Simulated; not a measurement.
# What HF and r²SCAN cost for AlSi2HF3

AlSi2HF3 (SMILES F[Si+]=[SiH][Al]([F])[F]) has 7 atoms, and is taken here with a charge of +1 and with spin multiplicity 1. A run at the r²SCAN-D4/def2-SVP level (101 basis functions) finished in 1.1 s, on 2 threads of an Intel Xeon 6975P-C (Granite Rapids).

Neighbour distances include: Si–Si 2.36 Å, Al–Si 2.47 Å, Si–F 1.61 Å, Al–F 1.63 to 1.64 Å. Single points, run with an electronic-structure code. Hardware for each run: 2 threads of an Intel Xeon 6975P-C (Granite Rapids).

| Method | Basis | Energy (hartree) | HOMO–LUMO gap (eV) | Wall time | Notes |
| --- | --- | --- | --- | --- | --- |
| r²SCAN-D4 | def2-SVP (101 functions) | −1120.66407 | 1.05 | 1.1 s | no search from other starts |
| HF | STO-3G (43 functions) | −1104.81532 | – | 0.18 s |  |

No ratio is drawn from the two times, since the runs differ in settings.

The r²SCAN-D4/def2-SVP run was launched with `dft run input.yaml --threads 2 --pin off --max-ram 4350MiB --events-out events.jsonl --progress --plain --runs-dir runs`.

Each time is the wall time of a single run on a host shared with other jobs, which makes it rough. The times of the program are those of a development build of December 2026. Unless noted, its times include a search for a lower state from other starts. Results belong to these settings; their convergence is not shown here.
